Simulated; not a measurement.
The cost of calculations on CH6O4Si

CH6O4Si (SMILES CO[Si](O)(O)O) has 12 atoms, and is taken here as neutral and with spin multiplicity 3, which need not be its ground state. A run at the PBE0/def2-SVPD level (184 basis functions) needed 31 s, on 2 threads of an Arm Neoverse V2. Every run below took under a minute.

Neighbour distances: Si–O 1.64 to 1.65 Å, C–O 1.40 Å, O–H 0.96 Å, C–H 1.10 Å. Single point, run with an electronic-structure code. Settings: def2-SVPD (184 functions); unrestricted. PBE0 took 31 s on 2 threads of an Arm Neoverse V2. Result: energy −631.21609 hartree.

Another geometry was used too. Neighbour distances: Si–O 1.62 to 1.63 Å, C–O 1.40 Å, O–H 0.95 Å, C–H 1.09 Å. Single point, computed with an electronic-structure code. Settings: def2-SVP (118 functions); unrestricted; no search from other starts. r²SCAN-D4 took 6.0 s on 2 threads of an Arm Neoverse V2. Result: energy −631.44937 hartree.

The PBE0/def2-SVPD run was launched with:
    dft run input.yaml --threads 2 --pin off --max-ram 5220MiB --events-out events.jsonl --progress --plain --runs-dir runs

Each time is the wall time of a single run on a host shared with other jobs, which makes it rough. The program was a development build of December 2026, and later builds may differ in speed. Unless noted, its times include a search for a lower state from other starts. The results hold for the settings shown, and need not be converged.
